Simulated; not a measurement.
TbCl at 2 levels of theory: results, times and hardware

The system is a crystal of composition TbCl. A run at the r²SCAN level (4 atoms, 4×4×4 k mesh) needed 6.2 s, on 4 threads of an Intel Xeon 6975P-C (Granite Rapids).

Cell: 4 atoms, space group R-3m, edges of 9.702 Å, angles of 22.6°, 29.61 Å³ per atom. Single points with forces, stress, DOS, populations and fields on a grid, run with an electronic-structure code. Settings: a 4×4×4 k mesh; no spin polarisation. Each run used 4 threads of an Intel Xeon 6975P-C (Granite Rapids).

Method  Basis        Gap (eV)  Pressure (GPa)  Largest force (eV/Å)  Wall time
PBE     PAW, 420 eV  none      1.2             0.448                 1.9 s
r²SCAN  PAW, 500 eV  0.02      1.7             0.445                 6.2 s

No cost ratio is given, since the runs differ in settings.

The r²SCAN run was launched with:
    dft run input.yaml --threads 4 --pin off --max-ram 8192MiB --backend cpu --events-out ev --progress --plain --runs-dir out

Times are wall-clock times, each measured once on a host shared with other jobs, which makes it rough. The program was a development build of December 2026, and later builds may differ in speed. Gaps are read on the k mesh, which can miss the band edges. The 4×4×4 mesh is coarse, and a denser one would cost more. Results belong to these settings; their convergence is not shown here.
